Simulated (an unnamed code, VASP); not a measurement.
# Na4Ca4O4F4: results and run times by method

The system is an interface cell of composition Na4Ca4O4F4. A run at the HSE06 level (16 atoms, 6×6×1 k mesh) took 26 s in the unnamed code, on one NVIDIA H100 GPU and 2 threads of an AMD EPYC 7R13 (Zen 3).

Cell: 16 atoms, edges of 3.416, 3.416 and 18.912 Å, angles of 90°. Single points, computed with the unnamed code. Settings: no spin polarisation. Each run used one NVIDIA H100 GPU and 2 threads of an AMD EPYC 7R13 (Zen 3).

| Method | Basis | k mesh | Gap (eV) | Largest force (eV/Å) | Wall time | Notes |
| --- | --- | --- | --- | --- | --- | --- |
| r²SCAN | PAW (an earlier set), 500 eV | 8×8×2 | 3.71 | 0.033 | 7.6 s | also forces |
| HSE06 | PAW (an earlier set), 420 eV | 6×6×1 | 4.68 | – | 26 s |  |

No cost ratio is given, since the runs differ in settings.

The cell is the same as above. Single points with forces and stress, computed with VASP 6.6.1. Settings: an 8×8×2 k mesh; no spin polarisation. Each one ran with 1 MPI rank on an AMD EPYC (Zen 5).

| Method | Basis | Gap (eV) | Largest force (eV/Å) |
| --- | --- | --- | --- |
| PBE | PAW (Ca_sv, F, Na_pv, O), 520 eV | 3.12 | 0.021 |
| r²SCAN | PAW (Ca_sv, F, Na_pv, O), 580 eV | 3.73 | 0.066 |

r²SCAN includes a first step with PBE.

Each step of the r²SCAN (VASP) run was launched with `mpirun -np 1 vasp_std > vasp.out`.

Each time is the wall time of a single run on a shared host, where other jobs can slow it. Other jobs may have used the GPU too. The times of the unnamed code are those of a development build of December 2026. Gaps lie between the cell's highest filled and lowest empty level on the k mesh. The results hold for the settings shown, and need not be converged.
